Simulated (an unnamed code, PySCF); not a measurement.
# How long does PBE0 take for C3H5FOS?

C3H5FOS (SMILES COC1(F)CS1) has 11 atoms, and is taken here as neutral and with spin multiplicity 1. A TDDFT calculation at the PBE0/def2-SVPD level (173 basis functions) finished in 18 s in PySCF, on 1 thread of an Intel Xeon Platinum 8488C (Sapphire Rapids).

Neighbour distances include: C–S 1.81 to 1.82 Å, C–F 1.37 Å, C–O 1.34 to 1.43 Å, C–C 1.47 Å. TDDFT calculations with polarisability, run with PySCF 2.14.0 (with in-house routines). Settings: def2-SVPD (173 functions); density fitting. Hardware for each run: 1 thread of an Intel Xeon Platinum 8488C (Sapphire Rapids).

| Method | Lowest singlet excitation (eV) | HOMO–LUMO gap (eV) | Wall time | Notes |
| --- | --- | --- | --- | --- |
| PW91 | 4.76 | 4.61 | 13 s | 1 singlet and 5 triplets; Tamm–Dancoff; continuum solvent, tetrahydrofuran |
| PBE0 | 4.95 | 6.73 | 18 s | 6 singlets and 2 triplets |

No cost ratio is given, since the runs differ in settings.

Another geometry was used too. Neighbour distances include: C–S 1.79 to 1.81 Å, C–F 1.37 Å, C–O 1.35 to 1.43 Å, C–C 1.49 Å. Single point, computed with the unnamed code. Settings: def2-SVP (113 functions); no search from other starts. r²SCAN-D4 result: energy −690.02128 hartree.

The r²SCAN-D4/def2-SVP run was launched with `dft run input.yaml --threads 2 --pin off --max-ram 4350MiB --events-out events.jsonl --progress --plain --runs-dir runs`.

Times are wall-clock times, each measured once on a host shared with other jobs, which makes it rough. Results belong to these settings; their convergence is not shown here.
